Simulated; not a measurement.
# How long does r²SCAN take for CoNiGe2?

The system is a crystal of composition CoNiGe2. A run at the r²SCAN level (8 atoms, 12×6×8 k mesh) needed 3.5 min, on 4 threads of an Intel Xeon Platinum 8259CL (Cascade Lake).

Cell: 8 atoms, space group Pmc2_1, edges of 3.425, 5.944 and 5.302 Å, angles of 90°, 13.49 Å³ per atom. Single points with forces, stress, bands on a path, DOS, Bader charges, populations and fields on a grid, computed with an electronic-structure code. Settings: a 12×6×8 k mesh; no spin polarisation. Each one ran with 4 threads of an Intel Xeon Platinum 8259CL (Cascade Lake).
- PBE (plane waves to 420 eV with PAW): 2.0 min; no gap, pressure 0.0 GPa, largest force 0.001 eV/Å
- r²SCAN (plane waves to 500 eV with PAW): 3.5 min; no gap, pressure −5.1 GPa, largest force 0.189 eV/Å

No ratio is drawn from the two times, since the runs differ in settings.

The r²SCAN run was launched with `dft run input.yaml --threads 4 --pin off --max-ram 8192MiB --backend cpu --events-out ev --progress --plain --runs-dir out`.

Times are wall-clock times, each measured once on a host shared with other jobs, which makes it rough. The times of the program are those of a development build of December 2026. The results hold for the settings shown, and need not be converged.
